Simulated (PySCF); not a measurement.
What WP04 and PBE0 cost for C7H14

C7H14 (SMILES C=C(C)C(C)CC) has 21 atoms, and is taken here as neutral and with spin multiplicity 1. A TDDFT calculation at the PBE0/def2-SVPD level (252 basis functions) finished in 54 s in PySCF, on 1 thread of an Arm Neoverse V1.

Neighbour distances: C–C 1.32 to 1.54 Å, C–H 1.08 to 1.10 Å. TDDFT calculations with polarisability, run with PySCF 2.14.0 (with in-house routines). Settings: density fitting. Each run used 1 thread of an Arm Neoverse V1.

Method  Basis                      Lowest singlet excitation (eV)  HOMO–LUMO gap (eV)  Wall time  Notes
PBE0    def2-SVPD (252 functions)  6.72                            7.60                54 s       6 singlets and 2 triplets
WP04    6-311G** (210 functions)   7.42                            6.69                26 s       1 singlet; Tamm–Dancoff

No cost ratio is given, since the runs differ in settings.

Times are wall-clock times, each measured once on a host shared with other jobs, which makes it rough. Results belong to these settings; their convergence is not shown here.
